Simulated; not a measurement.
# Timings for CHBrFSi: PBE, CCSD(T) and more

CHBrFSi has 5 atoms, and is taken here with a charge of +1 and with spin multiplicity 1. A run at the CCSD(T)/def2-TZVPP level (166 basis functions) needed 44 s, on 2 threads of an Intel Xeon Platinum 8259CL (Cascade Lake). Every run below took under a minute.

Neighbour distances include: Si–Br 2.33 Å, C–Br 2.13 Å, Si–C 1.92 Å, C–F 1.30 Å. Single points, computed with an electronic-structure code. Settings: def2-TZVPP (166 functions). Hardware for each run: 2 threads of an Intel Xeon Platinum 8259CL (Cascade Lake).
- PBE-D4: 2.2 s; energy −3001.25332 hartree
- r²SCAN-D4: 3.4 s; energy −3001.80956 hartree
- B3LYP-D4: 3.3 s; energy −3001.96938 hartree
- PBE0-D4: 3.5 s; energy −3001.35936 hartree, HOMO–LUMO gap 4.78 eV
- ωB97M-V: 7.5 s; energy −3001.72171 hartree
- CCSD(T) (16 frozen orbitals): 44 s; energy −2999.78271 hartree, correlation energy −0.81434 hartree

At the same numerical settings on the same kind of machine, r²SCAN-D4 took about 1.6 times as long as PBE-D4, ωB97M-V about 3.5 times and CCSD(T) about 20 times.

The CCSD(T) run was launched with `dft run in.yaml --threads 2 --pin off --events-out ev --progress --plain --max-ram 4352MiB`.

Each time is the wall time of a single run on a shared host, where other jobs can slow it. The program was a development build of December 2026, and later builds may differ in speed. Unless noted, its times include a search for a lower state from other starts. The results hold for the settings shown, and need not be converged.
